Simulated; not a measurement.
# The cost of calculations on C3H7AlF2O

C3H7AlF2O has 14 atoms, and is taken here as neutral and with spin multiplicity 1. A run at the r²SCAN-D4/def2-SVP level (137 basis functions) finished in 1.0 s, on 2 threads of an AMD EPYC 9R45 (Zen 5). Every run below took under ten seconds.

Neighbour distances include: Al–F 1.66 Å, Al–O 1.91 Å, Al–C 2.02 Å, C–O 1.41 to 1.44 Å. Single points, computed with an electronic-structure code. Each run used 2 threads of an AMD EPYC 9R45 (Zen 5).
- r²SCAN-D4 (def2-SVP, 137 functions; no search from other starts): 1.0 s; energy −635.44217 hartree, HOMO–LUMO gap 7.46 eV
- HF (STO-3G, 46 functions): 0.14 s; energy −625.36961 hartree

No cost ratio is given, since the runs differ in settings.

The r²SCAN-D4/def2-SVP run was launched with `dft run input.yaml --threads 2 --pin off --max-ram 6090MiB --events-out events.jsonl --progress --plain --runs-dir runs`.

Each time is the wall time of a single run on a host shared with other jobs, which makes it rough. The times of the program are those of a development build of December 2026. Unless noted, its times include a search for a lower state from other starts. Results belong to these settings; their convergence is not shown here.
